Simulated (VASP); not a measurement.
# MgVCuO4: results and run times by method

The system is a crystal of composition MgVCuO4. A run at the r²SCAN level (14 atoms, 5×5×4 k mesh) needed 23 min in VASP, with 1 MPI rank on an AMD EPYC 7R13 (Zen 3).

Cell: 14 atoms, space group Cmcm, edges of 5.261, 5.261 and 6.340 Å, angles of 90°, 90° and 113.2°, 11.53 Å³ per atom. Single points with forces, stress and field gradients, computed with VASP 6.6.1. Settings: a 5×5×4 k mesh; no spin polarisation.
- PBE (plane waves to 520 eV with PAW (Cu, Mg, O, V_sv)): 6.6 min on one NVIDIA H100 GPU and 1 MPI rank on an AMD EPYC 7R13 (Zen 3); gap 1.16 eV, pressure −3.5 GPa, largest force 0.664 eV/Å
- r²SCAN (plane waves to 580 eV with PAW (Cu, Mg, O, V_sv)): 23 min with 1 MPI rank on an AMD EPYC 7R13 (Zen 3); gap 1.25 eV, pressure −8.5 GPa, largest force 0.895 eV/Å

No cost ratio is given, since the runs differ in hardware and settings. The forces show that the atoms are well away from equilibrium. The time of r²SCAN includes a first step with PBE, which took 5.2 min.

Each step of the r²SCAN run was launched with `mpirun -np 1 vasp_std > vasp.out`.

Times are wall-clock times, each measured once on a shared host, where other jobs can slow it. Other jobs may have used the GPU too. Gaps are read on the k mesh, which can miss the band edges. Results belong to these settings; their convergence is not shown here.
